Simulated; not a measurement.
# Timings for CH6NO3Ta: PBE, CCSD(T) and more

CH6NO3Ta has 12 atoms, and is taken here with a charge of +1 and with spin multiplicity 2. A run at the CCSD(T)/def2-SVP level (132 basis functions) needed 3.9 min, on 4 threads of an AMD EPYC 7R43 (Zen 3), building on an earlier run. Every run below took under five minutes.

Neighbour distances include: Ta–O 1.93 to 1.95 Å, Ta–N 1.79 Å, C–N 1.42 Å, O–H 0.97 Å. Single points, run with an electronic-structure code. Settings: unrestricted; no search from other starts; core potential. Hardware for each run: 4 threads of an AMD EPYC 7R43 (Zen 3).
- PBE-D4 (def2-TZVP, 231 functions; started from an earlier run): 7.5 s; energy −378.88695 hartree
- PBE0-D4 (def2-TZVP, 231 functions): 17 s; energy −378.82615 hartree
- CCSD(T) (def2-SVP, 132 functions; 5 frozen orbitals; started from an earlier run): 3.9 min; energy −377.61493 hartree, correlation energy −1.19148 hartree

No ratio to PBE-D4/def2-TZVP is drawn for PBE0-D4/def2-TZVP or CCSD(T)/def2-SVP, since the runs differ in settings.

The CCSD(T)/def2-SVP run was launched with `dft run in.yaml --threads 4 --pin off --events-out ev --progress --plain --max-ram 4787MiB`.

Each time is the wall time of a single run on a shared host, where other jobs can slow it. The program was a development build of December 2026, and later builds may differ in speed. The results hold for the settings shown, and need not be converged.
